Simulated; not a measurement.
Hf8AlO16: results and run times by method

The system is a supercell of composition Hf8AlO16. A run at the HSE06 level (25 atoms, 1×1×1 shifted k mesh) took 31 s, on 8 threads of an Intel Xeon 6975P-C (Granite Rapids). Every run below took under five minutes.

Cell: 25 atoms, edges of 7.192, 7.352 and 7.330 Å, angles of 58.7°, 60.8° and 60.5°, 10.95 Å³ per atom. Single points with forces, computed with an electronic-structure code. Settings: spin-polarised; total moment held.

Method  Basis                         k mesh         Gap (eV)  Largest force (eV/Å)  Net moment (μB)  Wall time  Hardware
PBE     PAW (an earlier set), 420 eV  2×2×2 shifted  0.66      0.484                 1.00             9.8 s      1 × NVIDIA H100 + 2 threads, AMD EPYC 7R13 (Zen 3)
r²SCAN  PAW (an earlier set), 500 eV  1×1×1 shifted  1.06      0.291                 1.00             15 s       1 × NVIDIA H100 + 2 threads, AMD EPYC 7R13 (Zen 3)
HSE06   PAW (an earlier set), 420 eV  1×1×1 shifted  1.72      0.300                 1.00             31 s       8 threads, Intel Xeon 6975P-C (Granite Rapids)
HSE06   PAW (an earlier set), 420 eV  1×1×1 shifted  1.72      0.300                 1.00             59 s       1 × NVIDIA H100 + 2 threads, AMD EPYC 7R13 (Zen 3)

No ratio to PBE is drawn for r²SCAN, HSE06 (CPU) or HSE06 (GPU), since the runs differ in hardware or settings. At one k point in this cell, the results of HSE06 (CPU) and HSE06 (GPU) may be off.

The HSE06 (CPU) run was launched with:
    dft run input.yaml --threads 8 --pin off --max-ram 19783MiB --backend cpu --events-out ev --progress --plain --runs-dir out

Times are wall-clock times, each measured once on a host shared with other jobs, which makes it rough. Other jobs may have used the GPU too. The times of the program are those of a development build of December 2026. With spin, its times can include a search for a lower state. Gaps lie between the cell's highest filled and lowest empty level on the k mesh. The 1×1×1 mesh is coarse, and a denser one would cost more. The results hold for the settings shown, and need not be converged.
